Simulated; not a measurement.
# What r²SCAN and CCSD(T) cost for CHAgS

CHAgS (SMILES S=[CH][Ag]) has 4 atoms, and is taken here as neutral and with spin multiplicity 1. A run at the CCSD(T)/def2-TZVPP level (143 basis functions) needed 67 s, on 1 thread of an Arm Neoverse V1. Every run below took under five minutes.

Neighbour distances: Ag–C 2.10 Å, C–S 1.62 Å, C–H 1.11 Å. Single points, computed with an electronic-structure code. Settings: core potential. Each run used 1 thread of an Arm Neoverse V1.
- PBE0 (def2-TZVPD, 132 functions; also forces): 4.5 s; energy −583.66914 hartree, HOMO–LUMO gap 3.17 eV, dipole 3.43 D
- CCSD(T) (def2-TZVPP, 143 functions; 6 frozen orbitals): 67 s; energy −583.09326 hartree, correlation energy −1.03592 hartree

No cost ratio is given, since the runs differ in settings.

Another geometry was used too. Neighbour distances: Ag–C 2.10 Å, C–S 1.63 Å, C–H 1.10 Å. Single point, computed with an electronic-structure code. Settings: def2-SVP (68 functions); no search from other starts; core potential. r²SCAN-D4 took 2.1 s on 1 thread of an Arm Neoverse V1. Result: energy −583.64644 hartree.

The CCSD(T)/def2-TZVPP run was launched with `dft run input.yaml --threads 1 --pin off --max-ram 2610MiB --events-out events.jsonl --progress --plain --runs-dir runs`.

Times are wall-clock times, each measured once on a host shared with other jobs, which makes it rough. The program was a development build of December 2026, and later builds may differ in speed. Unless noted, its times include a search for a lower state from other starts. Results belong to these settings; their convergence is not shown here.
